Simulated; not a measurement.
# What B2PLYP and RPA@HF cost for CH3BrOSi

CH3BrOSi has 7 atoms, and is taken here with a charge of +1 and with spin multiplicity 2. A run at the RPA@HF/def2-TZVPP level (194 basis functions) needed 78 s, on 2 threads of an Arm Neoverse V2. Every run below took under five minutes.

Neighbour distances include: C–Br 1.93 Å, Si–O 1.68 Å, Si–C 1.81 Å, C–O 1.43 Å. Single points, run with an electronic-structure code. Settings: unrestricted. Hardware for each run: 2 threads of an Arm Neoverse V2.
- B2PLYP (def2-SVPD, 132 functions; 16 frozen orbitals; also forces): 61 s; energy −2977.29266 hartree
- RPA@HF (def2-TZVPP, 194 functions; 16 frozen orbitals): 78 s; energy −2976.40354 hartree, correlation energy −0.88644 hartree

No ratio is drawn from the two times, since the runs differ in settings.

The RPA@HF/def2-TZVPP run was launched with `dft run in.yaml --threads 2 --pin off --events-out ev --progress --plain --max-ram 4352MiB`.

Times are wall-clock times, each measured once on a shared host, where other jobs can slow it. The program was a development build of December 2026, and later builds may differ in speed. Unless noted, its times include a search for a lower state from other starts. The results hold for the settings shown, and need not be converged.
